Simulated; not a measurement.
GeSi2H at 12 levels of theory: results, times and hardware

GeSi2H has 4 atoms, and is taken here as neutral and with spin multiplicity 2. A run at the CCSD(T)/cc-pVDZ level (68 basis functions) needed 2.3 min, on 1 thread of an Intel Xeon at 2.5 GHz. Every run below took under five minutes.

Neighbour distances: Ge–Si 2.34 Å, Si–Si 2.24 Å, Si–H 1.65 Å. Single points, computed with an electronic-structure code. Hardware for each run: 1 thread of an Intel Xeon at 2.5 GHz.

Method          Basis                   Energy (hartree)  Correlation energy (hartree)  Wall time  Notes
PBE             cc-pVDZ (68 functions)  −2655.85308       –                             15 s       unrestricted
revPBE          cc-pVDZ (68 functions)  −2656.18720       –                             15 s       unrestricted
r²SCAN          cc-pVDZ (68 functions)  −2656.38582       –                             38 s       unrestricted
HF              cc-pVDZ (68 functions)  −2653.67098       –                             45 s       unrestricted
B3LYP           cc-pVDZ (68 functions)  −2656.53301       –                             18 s       unrestricted
PBE0            cc-pVDZ (68 functions)  −2655.94618       –                             16 s       unrestricted
ωB97M-V         cc-pVDZ (68 functions)  −2656.29103       –                             41 s       unrestricted
B2PLYP          cc-pVDZ (68 functions)  −2655.77666       –                             32 s       24 frozen orbitals; unrestricted
MP2             STO-3G (37 functions)   −2623.39156       −0.08532                      10 s       24 frozen orbitals; unrestricted; also forces
RPA@PBE         cc-pVDZ (68 functions)  −2654.08426       −0.46601                      25 s       24 frozen orbitals; unrestricted
SC-NEVPT2(9,9)  cc-pVDZ (68 functions)  −2653.90683       –                             63 s       frozen core; restricted open-shell
CCSD(T)         cc-pVDZ (68 functions)  −2653.96070       −0.28972                      2.3 min    24 frozen orbitals; unrestricted

No ratio to PBE/cc-pVDZ is drawn for the higher levels, because of different settings or searches for a lower state. ⟨S²⟩ of the unrestricted determinant reaches 1.55, against 0.75 for a pure spin state. The T1 diagnostic reaches 0.066, so coupled cluster is less dependable here than usual.

The CCSD(T)/cc-pVDZ run was launched with:
    dft run in.yaml --threads 1 --pin off --events-out ev --progress --plain --max-ram 2393MiB

Each time is the wall time of a single run on a shared host, where other jobs can slow it. The program was a development build of December 2026, and later builds may differ in speed. Unless noted, its times include a search for a lower state from other starts. Results belong to these settings; their convergence is not shown here.
